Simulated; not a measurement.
# BSiN: results and run times by method

BSiN has 3 atoms, and is taken here as neutral and with spin multiplicity 5, which need not be its ground state. A run at the CCSD(T)/def2-QZVPP level (184 basis functions) needed 48 s, on 4 threads of an Arm Neoverse V1. Every run below took under a minute.

Neighbour distances: Si–N 1.67 Å, B–N 1.27 Å. Single points, run with an electronic-structure code.

| Method | Basis | Energy (hartree) | Correlation energy (hartree) | Wall time | Hardware | Notes |
| --- | --- | --- | --- | --- | --- | --- |
| PBE | cc-pVDZ (46 functions) | −368.61542 | – | 2.2 s | 1 thread, Intel Xeon Platinum 8259CL (Cascade Lake) | unrestricted |
| r²SCAN | cc-pVDZ (46 functions) | −368.80704 | – | 2.4 s | 1 thread, Intel Xeon Platinum 8259CL (Cascade Lake) | unrestricted |
| HF | cc-pVDZ (46 functions) | −367.91035 | – | 0.69 s | 1 thread, Intel Xeon Platinum 8259CL (Cascade Lake) | unrestricted |
| B3LYP | cc-pVDZ (46 functions) | −368.87570 | – | 1.7 s | 1 thread, Intel Xeon Platinum 8259CL (Cascade Lake) | unrestricted |
| PBE0 | cc-pVDZ (46 functions) | −368.64561 | – | 1.5 s | 1 thread, Intel Xeon Platinum 8259CL (Cascade Lake) | unrestricted |
| ωB97M-V | cc-pVDZ (46 functions) | −368.80594 | – | 5.0 s | 1 thread, Intel Xeon Platinum 8259CL (Cascade Lake) | unrestricted |
| PBE-QIDH | cc-pVDZ (46 functions) | −368.52072 | – | 2.3 s | 1 thread, Intel Xeon Platinum 8259CL (Cascade Lake) | 7 frozen orbitals; unrestricted |
| RPA@PBE | cc-pVDZ (46 functions) | −368.29984 | −0.42214 | 3.1 s | 1 thread, Intel Xeon Platinum 8259CL (Cascade Lake) | 7 frozen orbitals; unrestricted |
| SC-NEVPT2(8,7) | cc-pVDZ (46 functions) | −368.15017 | – | 6.5 s | 1 thread, Intel Xeon Platinum 8259CL (Cascade Lake) | frozen core; restricted open-shell |
| CCSD(T) | cc-pVDZ (46 functions) | −368.18151 | −0.27116 | 4.6 s | 1 thread, Intel Xeon Platinum 8259CL (Cascade Lake) | 7 frozen orbitals; unrestricted |
| CCSD(T) | cc-pVTZ (94 functions) | −368.27731 | −0.33042 | 21 s | 1 × NVIDIA H100 + 2 threads, AMD EPYC 7R13 (Zen 3) | 7 frozen orbitals; unrestricted; also forces |
| CCSD(T) | def2-QZVPP (184 functions) | −368.30844 | −0.34993 | 48 s | 4 threads, Arm Neoverse V1 | 7 frozen orbitals; unrestricted |
| CCSDT(Q) | cc-pVDZ (46 functions) | −368.18408 | −0.27372 | 37 s | 1 thread, Intel Xeon Platinum 8259CL (Cascade Lake) | 7 frozen orbitals; unrestricted |

No ratio to PBE/cc-pVDZ is drawn for the higher levels, because of different hardware or settings or searches for a lower state. CCSDT(Q)/cc-pVDZ lies 2.57 millihartree below CCSD(T)/cc-pVDZ.

The CCSD(T)/def2-QZVPP run was launched with `dft run in.yaml --threads 4 --pin off --events-out ev --progress --plain --max-ram 9574MiB`.

Times are wall-clock times, each measured once on a shared host, where other jobs can slow it. Other jobs may have used the GPU too. The program was a development build of December 2026, and later builds may differ in speed. Unless noted, its times include a search for a lower state from other starts. Results belong to these settings; their convergence is not shown here.
